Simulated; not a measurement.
# C48H26 at 3 levels of theory: results, times and hardware

C48H26 (SMILES C#Cc1ccc(C#Cc2ccc(C#Cc3ccc(C#Cc4ccc(C#Cc5ccc(C#Cc6ccccc6)cc5)cc4)cc3)cc2)cc1) has 74 atoms, and is taken here as neutral and with spin multiplicity 1. A run at the PBE0-D4/def2-SVP level (802 basis functions) finished in 8.5 s, on one NVIDIA H100 GPU and 4 threads of an AMD EPYC 7R13 (Zen 3), building on an earlier run. Every run below took under ten seconds.

Neighbour distances: C–C 1.22 to 1.42 Å, C–H 1.07 to 1.09 Å. Single points, run with an electronic-structure code. Settings: def2-SVP (802 functions); no search from other starts; density fitting; started from an earlier run. Each run used one NVIDIA H100 GPU and 4 threads of an AMD EPYC 7R13 (Zen 3).
- PBE-D4 (also forces): 5.5 s; energy −1840.91945 hartree, HOMO–LUMO gap 1.87 eV, dipole 1.24 D
- r²SCAN-D4 (also forces): 6.0 s; energy −1842.08051 hartree, HOMO–LUMO gap 2.03 eV, dipole 1.25 D
- PBE0-D4: 8.5 s; energy −1841.04138 hartree, HOMO–LUMO gap 3.21 eV

No ratio to PBE-D4 is drawn for r²SCAN-D4 or PBE0-D4, because of different settings or a start from an earlier run.

The PBE0-D4 run was launched with `dft run in.yaml --threads 4 --pin off --events-out ev --progress --plain --max-ram 46080MiB --backend cuda --devices 0, --max-vram 37GiB`.

Times are wall-clock times, each measured once on a shared host, where other jobs can slow it. Other jobs may have used the GPU too. The times of the program are those of a development build of December 2026. The results hold for the settings shown, and need not be converged.
